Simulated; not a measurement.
# What r²SCAN and CCSD(T) cost for C5H6F2OS

C5H6F2OS (SMILES C=C1OC(F)(F)CCS1) has 15 atoms, and is taken here as neutral and with spin multiplicity 1. A run at the CCSD(T)/def2-SVP level (160 basis functions) finished in 81 s, on 4 threads of an Arm Neoverse V1. Every run below took under five minutes.

Neighbour distances include: C–S 1.78 to 1.84 Å, C–F 1.35 to 1.38 Å, C–O 1.39 Å, C–C 1.35 to 1.52 Å. Single points, run with an electronic-structure code. Each run used 4 threads of an Arm Neoverse V1.

| Method | Basis | Energy (hartree) | Correlation energy (hartree) | Wall time | Notes |
| --- | --- | --- | --- | --- | --- |
| MP2 | def2-TZVPP (374 functions) | −866.00017 | −1.71243 | 18 s | 13 frozen orbitals |
| CCSD(T) | def2-SVP (160 functions) | −865.04357 | −1.44987 | 81 s | 13 frozen orbitals |

No ratio is drawn from the two times, since the runs differ in settings.

Another geometry was used too. Neighbour distances include: C–S 1.77 to 1.83 Å, C–F 1.35 to 1.37 Å, C–O 1.36 to 1.38 Å, C–C 1.32 to 1.52 Å. Single point, computed with an electronic-structure code. Settings: def2-SVP (160 functions); no search from other starts. r²SCAN-D4 took 2.7 s on 4 threads of an Arm Neoverse V1. Result: energy −866.49787 hartree.

The CCSD(T)/def2-SVP run was launched with `dft run input.yaml --threads 4 --pin off --max-ram 7830MiB --events-out events.jsonl --progress --plain --runs-dir runs`.

Times are wall-clock times, each measured once on a host shared with other jobs, which makes it rough. The program was a development build of December 2026, and later builds may differ in speed. Unless noted, its times include a search for a lower state from other starts. The results hold for the settings shown, and need not be converged.
